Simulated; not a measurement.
# SnSiH3OF3: results and run times by method

SnSiH3OF3 has 9 atoms, and is taken here as neutral and with spin multiplicity 1. A run at the r²SCAN-D4/def2-SVP level (115 basis functions) needed 2.8 s, on 2 threads of an Arm Neoverse V2. Every run below took under ten seconds.

Neighbour distances include: Sn–F 2.09 to 2.13 Å, Si–F 1.66 Å, Si–O 1.59 Å, Si–H 1.45 Å. No bond of normal length joins SnF2 and SiH3OF, which come within 1.97 Å. Single points, computed with an electronic-structure code. Hardware for each run: 2 threads of an Arm Neoverse V2.
- r²SCAN-D4 (def2-SVP, 115 functions; no search from other starts; core potential): 2.8 s; energy −880.02681 hartree, HOMO–LUMO gap 4.55 eV
- HF (STO-3G, 59 functions): 0.65 s; energy −6618.56600 hartree

No ratio is drawn from the two times, since the runs differ in settings.

The r²SCAN-D4/def2-SVP run was launched with `dft run input.yaml --threads 2 --pin off --max-ram 5220MiB --events-out events.jsonl --progress --plain --runs-dir runs`.

Times are wall-clock times, each measured once on a shared host, where other jobs can slow it. The times of the program are those of a development build of December 2026. Unless noted, its times include a search for a lower state from other starts. Results belong to these settings; their convergence is not shown here.
